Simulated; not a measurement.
# The cost of calculations on VPO5

The system is a crystal of composition VPO5. A run at the r²SCAN level (14 atoms, 4×4×4 k mesh) finished in 44 s, on 1 thread of an Arm Neoverse V2. Every run below took under a minute.

Cell: 14 atoms, space group C2/m, edges of 5.370, 5.370 and 6.205 Å, angles of 102.3°, 102.3° and 70.5°, 11.63 Å³ per atom. Single points with forces, stress, populations and field gradients, run with an electronic-structure code. Settings: a 4×4×4 k mesh; no spin polarisation. Hardware for each run: 1 thread of an Arm Neoverse V2.
- PBE (plane waves to 420 eV with PAW): 23 s; gap 1.74 eV, pressure 5.6 GPa, largest force 0.791 eV/Å
- r²SCAN (plane waves to 500 eV with PAW; also fields on a grid): 44 s; gap 2.00 eV, pressure −0.8 GPa, largest force 1.311 eV/Å

No cost ratio is given, since the runs differ in settings. The forces show that the atoms are well away from equilibrium.

The r²SCAN run was launched with `dft run input.yaml --threads 1 --pin off --max-ram 2560MiB --backend cpu --events-out ev --progress --plain --runs-dir out`.

Times are wall-clock times, each measured once on a shared host, where other jobs can slow it. The times of the program are those of a development build of December 2026. Gaps are read on the k mesh, which can miss the band edges. The results hold for the settings shown, and need not be converged.
